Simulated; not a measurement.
# CH4AlGaSn: results and run times by method

CH4AlGaSn has 8 atoms, and is taken here as neutral and with spin multiplicity 1. A run at the r²SCAN-D4/def2-SVP level (110 basis functions) finished in 2.6 s, on 2 threads of an Arm Neoverse V1. Every run below took under ten seconds.

Neighbour distances include: Al–Sn 2.89 Å, Sn–C 2.11 Å, Ga–Al 2.96 Å, Ga–C 2.28 Å. Single points, run with an electronic-structure code. Each run used 2 threads of an Arm Neoverse V1.
- r²SCAN-D4 (def2-SVP, 110 functions; no search from other starts; core potential): 2.6 s; energy −2421.73011 hartree
- HF (STO-3G, 63 functions): 5.4 s; energy −8142.74693 hartree

No cost ratio is given, since the runs differ in settings.

The r²SCAN-D4/def2-SVP run was launched with `dft run input.yaml --threads 2 --pin off --max-ram 4350MiB --events-out events.jsonl --progress --plain --runs-dir runs`.

Each time is the wall time of a single run on a shared host, where other jobs can slow it. The times of the program are those of a development build of December 2026. Unless noted, its times include a search for a lower state from other starts. The results hold for the settings shown, and need not be converged.
